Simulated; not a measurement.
CHBrSiSn at 2 levels of theory: results, times and hardware

CHBrSiSn (SMILES [SiH]#[C][Sn][Br]) has 5 atoms, and is taken here as neutral and with spin multiplicity 3, which need not be its ground state. A run at the r²SCAN-D4/def2-SVP level (95 basis functions) took 6.6 s, on 1 thread of an Intel Xeon Platinum 8259CL (Cascade Lake). Every run below took under a minute.

Neighbour distances: Sn–Br 2.58 Å, Sn–C 2.17 Å, Si–C 1.78 Å, Si–H 1.48 Å. Single points, computed with an electronic-structure code. Settings: unrestricted. Hardware for each run: 1 thread of an Intel Xeon Platinum 8259CL (Cascade Lake).

Method     Basis                    Energy (hartree)  Wall time  Notes
r²SCAN-D4  def2-SVP (95 functions)  −3116.12925       6.6 s      no search from other starts; core potential
HF         STO-3G (60 functions)    −8831.42295       12 s

No cost ratio is given, since the runs differ in settings. ⟨S²⟩ of the unrestricted determinant reaches 2.59, against 2.00 for a pure spin state.

The r²SCAN-D4/def2-SVP run was launched with:
    dft run input.yaml --threads 1 --pin off --max-ram 2610MiB --events-out events.jsonl --progress --plain --runs-dir runs

Each time is the wall time of a single run on a host shared with other jobs, which makes it rough. The program was a development build of December 2026, and later builds may differ in speed. Unless noted, its times include a search for a lower state from other starts. Results belong to these settings; their convergence is not shown here.
